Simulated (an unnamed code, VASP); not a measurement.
# KSrI3: PBEsol and r²SCAN

The system is a crystal of composition KSrI3. A relaxation of cell and atoms at the r²SCAN+rVV10 level (10 atoms, 4×4×4 k mesh) finished in 97 s in the unnamed code, on 4 threads of an Arm Neoverse V2.

Starting cell: 10 atoms, space group R-3, edges of 9.050 Å, angles of 55.5°, 46.95 Å³ per atom. Relaxation of cell and atoms, computed with the unnamed code. Settings: plane waves to 500 eV with PAW; a 4×4×4 k mesh; no spin polarisation. r²SCAN+rVV10 took 97 s on 4 threads of an Arm Neoverse V2. Result: relaxed volume 47.20 Å³/atom, gap 4.70 eV.

The cell is the same as at the start above. Single point with forces, stress and fields on a grid, computed with VASP 6.6.1. Settings: plane waves to 500 eV with PAW (I, K_sv, Sr_sv); a 4×4×4 k mesh; no spin polarisation; PBEsol. Result: gap 4.05 eV, pressure 0.1 GPa, largest force 0.019 eV/Å.

The r²SCAN+rVV10 run was launched with `dft run input.yaml --threads 4 --pin off --max-ram 4608MiB --backend cpu --events-out ev --progress --plain --runs-dir out`.

Times are wall-clock times, each measured once on a shared host, where other jobs can slow it. The times of the unnamed code are those of a development build of December 2026. Gaps are read on the k mesh, which can miss the band edges. Results belong to these settings; their convergence is not shown here.
